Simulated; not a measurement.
CH6GaNS at 11 levels of theory: results, times and hardware

CH6GaNS (SMILES [CH3][Ga]([NH2])[SH]) has 10 atoms, and is taken here as neutral and with spin multiplicity 1. A run at the CCSD(T)/def2-TZVPP level (236 basis functions) took 2.4 s, on one NVIDIA H100 GPU and 2 threads of an AMD EPYC 7R13 (Zen 3). Every run below took under ten seconds.

Neighbour distances include: Ga–S 2.21 Å, Ga–N 1.81 Å, Ga–C 1.95 Å, S–H 1.34 Å. Single points, computed with an electronic-structure code.

Method     Basis                       Energy (hartree)  Correlation energy (hartree)  HOMO–LUMO gap (eV)  Dipole (D)  Wall time  Hardware                                            Notes
LDA        def2-TZVPP (236 functions)  −2414.39064       –                             4.87                –           1.8 s      2 threads, AMD EPYC 7R13 (Zen 3)
BLYP-D4    def2-TZVPP (236 functions)  −2419.67381       –                             4.89                –           3.0 s      2 threads, AMD EPYC 7R13 (Zen 3)
B97M-V     def2-TZVPP (236 functions)  −2419.15791       –                             5.44                –           9.5 s      2 threads, AMD EPYC 7R13 (Zen 3)
r²SCAN-D4  def2-TZVPP (236 functions)  −2419.54758       –                             5.53                2.15        6.5 s      2 threads, AMD EPYC 7R13 (Zen 3)                    also forces
BHLYP-D4   def2-TZVPP (236 functions)  −2419.56079       –                             8.97                –           4.1 s      2 threads, AMD EPYC 7R13 (Zen 3)
HSE06-D4   def2-TZVPP (236 functions)  −2419.12446       –                             6.29                –           4.5 s      2 threads, AMD EPYC 7R13 (Zen 3)
PBE0-D4    def2-TZVPP (236 functions)  −2419.13834       –                             7.05                –           4.2 s      2 threads, AMD EPYC 7R13 (Zen 3)
PBE-QIDH   def2-TZVPP (236 functions)  −2418.69997       –                             –                   –           7.5 s      2 threads, AMD EPYC 7R13 (Zen 3)                    16 frozen orbitals
MP2        def2-QZVPP (453 functions)  −2417.86536       −1.09428                      –                   –           3.5 s      1 × NVIDIA H100 + 2 threads, AMD EPYC 7R13 (Zen 3)  16 frozen orbitals
RPA@PBE    def2-TZVPP (236 functions)  −2417.95575       −1.30254                      –                   –           7.0 s      2 threads, AMD EPYC 7R13 (Zen 3)                    16 frozen orbitals
CCSD(T)    def2-TZVPP (236 functions)  −2417.58636       −0.87154                      –                   –           2.4 s      1 × NVIDIA H100 + 2 threads, AMD EPYC 7R13 (Zen 3)  16 frozen orbitals

At the same numerical settings on the same kind of machine, PBE0-D4/def2-TZVPP took about 0.44 times as long as B97M-V/def2-TZVPP, PBE-QIDH/def2-TZVPP about 0.79 times and RPA@PBE/def2-TZVPP about 0.74 times. A ratio under one can come from fewer iterations or a quieter host. No ratio to B97M-V/def2-TZVPP is drawn for MP2/def2-QZVPP or CCSD(T)/def2-TZVPP, since the runs differ in hardware or settings.

The CCSD(T)/def2-TZVPP run was launched with:
    dft run in.yaml --threads 2 --pin off --events-out ev --progress --plain --max-ram 22528MiB --backend cuda --devices 0, --max-vram 18GiB

Times are wall-clock times, each measured once on a host shared with other jobs, which makes it rough. Other jobs may have used the GPU too. The program was a development build of December 2026, and later builds may differ in speed. Unless noted, its times include a search for a lower state from other starts. Results belong to these settings; their convergence is not shown here.
